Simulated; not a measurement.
# The cost of calculations on CHLiSi

CHLiSi has 4 atoms, and is taken here as neutral and with spin multiplicity 1. A run at the CCSD(T)/def2-TZVPP level (106 basis functions) took 1.9 s, on 2 threads of an Arm Neoverse V2. Every run below took under ten seconds.

Neighbour distances: Si–C 1.65 Å, Li–Si 2.55 Å, Li–C 2.02 Å, C–H 1.08 Å. Single points, run with an electronic-structure code. Settings: def2-TZVPP (106 functions). Hardware for each run: 2 threads of an Arm Neoverse V2.
- PBE-D4: 0.55 s; energy −335.45413 hartree
- r²SCAN-D4: 1.4 s; energy −335.61614 hartree
- B3LYP-D4: 0.75 s; energy −335.70550 hartree
- PBE0-D4: 0.65 s; energy −335.48150 hartree, HOMO–LUMO gap 4.39 eV
- ωB97M-V: 2.9 s; energy −335.63219 hartree
- CCSD(T) (6 frozen orbitals): 1.9 s; energy −335.12604 hartree, correlation energy −0.35155 hartree

At the same numerical settings on the same kind of machine, ωB97M-V took about 2.0 times as long as r²SCAN-D4, and CCSD(T) about 1.4 times. No ratio to r²SCAN-D4 is drawn for B3LYP-D4 or PBE0-D4, because of a very short run.

The CCSD(T) run was launched with `dft run in.yaml --threads 2 --pin off --events-out ev --progress --plain --max-ram 4352MiB`.

Each time is the wall time of a single run on a shared host, where other jobs can slow it. The times of the program are those of a development build of December 2026. Unless noted, its times include a search for a lower state from other starts. Results belong to these settings; their convergence is not shown here.
